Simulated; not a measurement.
How long does r²SCAN take for C6H6ClNS?

C6H6ClNS (SMILES C=C(Cl)Cc1cscn1) has 15 atoms, and is taken here as neutral and with spin multiplicity 1. A run at the r²SCAN-D4/def2-SVP level (164 basis functions) finished in 3.3 s, on 4 threads of an Arm Neoverse V1. Every run below took under ten seconds.

Neighbour distances include: C–Cl 1.74 Å, C–S 1.72 to 1.74 Å, C–N 1.28 to 1.36 Å, C–C 1.32 to 1.50 Å. Single points, computed with an electronic-structure code. Hardware for each run: 4 threads of an Arm Neoverse V1.

Method     Basis                     Energy (hartree)  Wall time  Notes
r²SCAN-D4  def2-SVP (164 functions)  −1144.66635       3.3 s      no search from other starts
HF         STO-3G (59 functions)     −1129.36440       0.30 s

No cost ratio is given, since the runs differ in settings.

The r²SCAN-D4/def2-SVP run was launched with:
    dft run input.yaml --threads 4 --pin off --max-ram 7830MiB --events-out events.jsonl --progress --plain --runs-dir runs

Times are wall-clock times, each measured once on a shared host, where other jobs can slow it. The times of the program are those of a development build of December 2026. Unless noted, its times include a search for a lower state from other starts. The results hold for the settings shown, and need not be converged.
